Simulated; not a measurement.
# CdSi2NH7O at 2 levels of theory: results, times and hardware

CdSi2NH7O has 12 atoms, and is taken here as neutral and with spin multiplicity 3, which need not be its ground state. A run at the r²SCAN-D4/def2-SVP level (130 basis functions) needed 6.3 s, on 2 threads of an Arm Neoverse V2. Every run below took under ten seconds.

Neighbour distances include: Cd–Si 3.11 Å, Cd–O 2.57 Å, Cd–N 2.35 Å, Si–O 1.74 Å. Single points, run with an electronic-structure code. Settings: unrestricted. Hardware for each run: 2 threads of an Arm Neoverse V2.

| Method | Basis | Energy (hartree) | Wall time | Notes |
| --- | --- | --- | --- | --- |
| r²SCAN-D4 | def2-SVP (130 functions) | −880.49736 | 6.3 s | no search from other starts; core potential |
| HF | STO-3G (62 functions) | −6114.33475 | 1.9 s |  |

No ratio is drawn from the two times, since the runs differ in settings.

The r²SCAN-D4/def2-SVP run was launched with `dft run input.yaml --threads 2 --pin off --max-ram 6090MiB --events-out events.jsonl --progress --plain --runs-dir runs`.

Times are wall-clock times, each measured once on a host shared with other jobs, which makes it rough. The program was a development build of December 2026, and later builds may differ in speed. Unless noted, its times include a search for a lower state from other starts. The results hold for the settings shown, and need not be converged.
